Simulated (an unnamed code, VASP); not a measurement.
The cost of calculations on Cr2SbAs

The system is a crystal of composition Cr2SbAs. A run at the r²SCAN level (8 atoms, 10×6×6 k mesh) needed 21 min in VASP, with 4 MPI ranks on an Intel Xeon Platinum 8375C (Ice Lake).

Cell: 8 atoms, space group Pmc2_1, edges of 3.788, 6.593 and 5.820 Å, angles of 90°, 18.17 Å³ per atom. Single point with forces and stress, run with the unnamed code. Settings: plane waves to 420 eV with PAW; a 10×6×6 k mesh; no spin polarisation; PBE. Result: no gap, pressure −10.0 GPa, largest force 0.736 eV/Å.

The forces show that the atoms are well away from equilibrium.

The cell is the same as above. Single point with forces, stress and populations, run with VASP 6.6.1. Settings: plane waves to 520 eV with PAW (As, Cr_pv, Sb); a 10×6×6 k mesh; spin-polarised. r²SCAN took 21 min with 4 MPI ranks on an Intel Xeon Platinum 8375C (Ice Lake). Result: no gap, pressure 2.9 GPa, largest force 0.298 eV/Å.

The time of r²SCAN includes a first step with PBE, which took 4.9 min.

Each step of the r²SCAN run was launched with:
    mpirun -np 4 vasp_std > vasp.out

Times are wall-clock times, each measured once on a shared host, where other jobs can slow it. The unnamed code was a development build of December 2026. Results belong to these settings; their convergence is not shown here.
